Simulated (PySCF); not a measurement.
# What PBE and CAM-B3LYP cost for NdNO3

NdNO3 has 5 atoms, and is taken here with a charge of +2 and with spin multiplicity 1. A run at the CAM-B3LYP level (89 basis functions) needed 4.6 s in PySCF, on 2 threads of an Arm Neoverse V1, building on an earlier run.

Neighbour distances: Nd–O 2.21 Å, Nd–N 2.71 Å, N–O 1.15 to 1.33 Å. Single points with forces, computed with PySCF 2.14.0. Settings: Nd lcecp-1-SVP with ECP49, O def2-SVP, N def2-SVP (89 functions); density fitting; 3 f electrons in the core, outside the multiplicity; started from an earlier run. Hardware for each run: 2 threads of an Arm Neoverse V1.
- PBE: 4.2 s; energy −313.13510 hartree, HOMO–LUMO gap 3.79 eV
- TPSS: 5.6 s; energy −313.43440 hartree, HOMO–LUMO gap 4.06 eV
- HF: 2.0 s; energy −311.55668 hartree, HOMO–LUMO gap 13.36 eV
- CAM-B3LYP: 4.6 s; energy −313.23596 hartree, HOMO–LUMO gap 8.65 eV

No ratio to PBE is drawn for TPSS or CAM-B3LYP, because of a start from an earlier run.

The CAM-B3LYP run was launched with `OMP_NUM_THREADS=2 python run.py`.

Times are wall-clock times, each measured once on a host shared with other jobs, which makes it rough. Results belong to these settings; their convergence is not shown here.
